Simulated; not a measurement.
# The cost of calculations on SiH3TeCl

SiH3TeCl (SMILES Cl[SiH2][TeH]) has 6 atoms, and is taken here as neutral and with spin multiplicity 1. A run at the CCSD(T)/def2-TZVPP level (176 basis functions) took 48 s, on 2 threads of an Arm Neoverse V2. Every run below took under a minute.

Neighbour distances: Si–Te 2.48 Å, Si–Cl 2.06 Å, Te–H 1.66 Å, Si–H 1.48 Å. Single points, computed with an electronic-structure code. Settings: def2-TZVPP (176 functions); core potential. Each run used 2 threads of an Arm Neoverse V2.
- PBE-D4: 1.7 s; energy −1019.26344 hartree
- r²SCAN-D4: 3.7 s; energy −1019.65710 hartree
- B3LYP-D4: 2.5 s; energy −1019.74498 hartree
- PBE0-D4: 2.7 s; energy −1019.34972 hartree, HOMO–LUMO gap 5.86 eV
- ωB97M-V: 8.0 s; energy −1019.52786 hartree
- CCSD(T) (14 frozen orbitals): 48 s; energy −1018.09015 hartree, correlation energy −0.81736 hartree

On like hardware and at like settings, r²SCAN-D4 took about 2.2 times as long as PBE-D4, ωB97M-V about 4.7 times and CCSD(T) about 28 times.

The CCSD(T) run was launched with `dft run in.yaml --threads 2 --pin off --events-out ev --progress --plain --max-ram 4352MiB`.

Each time is the wall time of a single run on a host shared with other jobs, which makes it rough. The times of the program are those of a development build of December 2026. Unless noted, its times include a search for a lower state from other starts. Results belong to these settings; their convergence is not shown here.
